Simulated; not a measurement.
# CH4BFGe: results and run times by method

CH4BFGe has 8 atoms, and is taken here as neutral and with spin multiplicity 1. A run at the r²SCAN-D4/def2-SVP level (94 basis functions) finished in 1.6 s, on 2 threads of an Arm Neoverse V2. Every run below took under ten seconds.

Neighbour distances include: Ge–C 1.85 Å, B–F 1.39 Å, B–C 1.50 Å, C–H 1.08 Å. No bond of normal length joins CH2BFGe, H and H, which come within 0.80 Å. Single points, run with an electronic-structure code. Each one ran with 2 threads of an Arm Neoverse V2.

| Method | Basis | Energy (hartree) | Wall time | Notes |
| --- | --- | --- | --- | --- |
| r²SCAN-D4 | def2-SVP (94 functions) | −2241.69237 | 1.6 s | no search from other starts |
| HF | STO-3G (37 functions) | −2213.79897 | 0.14 s |  |

No ratio is drawn from the two times, since the runs differ in settings.

The r²SCAN-D4/def2-SVP run was launched with `dft run input.yaml --threads 2 --pin off --max-ram 4350MiB --events-out events.jsonl --progress --plain --runs-dir runs`.

Each time is the wall time of a single run on a shared host, where other jobs can slow it. The times of the program are those of a development build of December 2026. Unless noted, its times include a search for a lower state from other starts. Results belong to these settings; their convergence is not shown here.
